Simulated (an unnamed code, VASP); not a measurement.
# How long does HSE06 take for SiTe2?

The system is a crystal of composition SiTe2. A run at the HSE06 level (3 atoms, 4×4×4 k mesh) took 12 min in VASP, with 1 MPI rank on an AMD EPYC 7R13 (Zen 3).

Cell: 3 atoms, space group Fm-3m, edges of 4.903 Å, angles of 60°, 27.78 Å³ per atom. Single points, computed with VASP 6.6.1. Settings: no spin polarisation.

| Method | Basis | k mesh | Gap (eV) | Pressure (GPa) | Wall time | Hardware |
| --- | --- | --- | --- | --- | --- | --- |
| PBE | PAW (Si, Te), 520 eV | 4×4×4 | none | 0.3 | 11 s | 1 MPI rank, AMD EPYC 7R13 (Zen 3) |
| PBEsol | PAW (Si, Te), 520 eV | 4×4×4 | none | −2.1 | 20 s | 1 MPI rank, AMD EPYC 7R13 (Zen 3) |
| r²SCAN | PAW (Si, Te), 550 eV | 4×4×4 | none | 0.2 | 82 s | 1 MPI rank, Intel Xeon Platinum 8481C (Sapphire Rapids) |
| HSE06 | PAW (Si, Te), 520 eV | 4×4×4 | none | −1.6 | 12 min | 1 MPI rank, AMD EPYC 7R13 (Zen 3) |
| HSE06 | PAW (Si, Te), 400 eV | 5×5×5 | none | −1.3 | 14 min | 1 MPI rank, AMD EPYC (Zen 5) |

At the same numerical settings on the same kind of machine, HSE06 (4×4×4 mesh) took about 65 times as long as PBE. No ratio to PBE is drawn for r²SCAN or HSE06 (5×5×5 mesh), since the runs differ in hardware and settings. The times of r²SCAN, HSE06 (4×4×4 mesh) and HSE06 (5×5×5 mesh) include a first step with PBE, which took 18 s, 8.0 s and 5.8 s.

Starting cell: 3 atoms, space group Fm-3m, edges of 4.830 Å, angles of 60°, 26.56 Å³ per atom. Relaxation of cell and atoms, run with the unnamed code. Settings: plane waves to 500 eV with PAW; a 6×6×6 k mesh; no spin polarisation; r²SCAN+rVV10. Result: relaxed volume 27.36 Å³/atom, no gap.

Each step of the HSE06 (4×4×4 mesh) run was launched with `mpirun -np 1 vasp_std > vasp.out`.

Times are wall-clock times, each measured once on a host shared with other jobs, which makes it rough. Results belong to these settings; their convergence is not shown here.
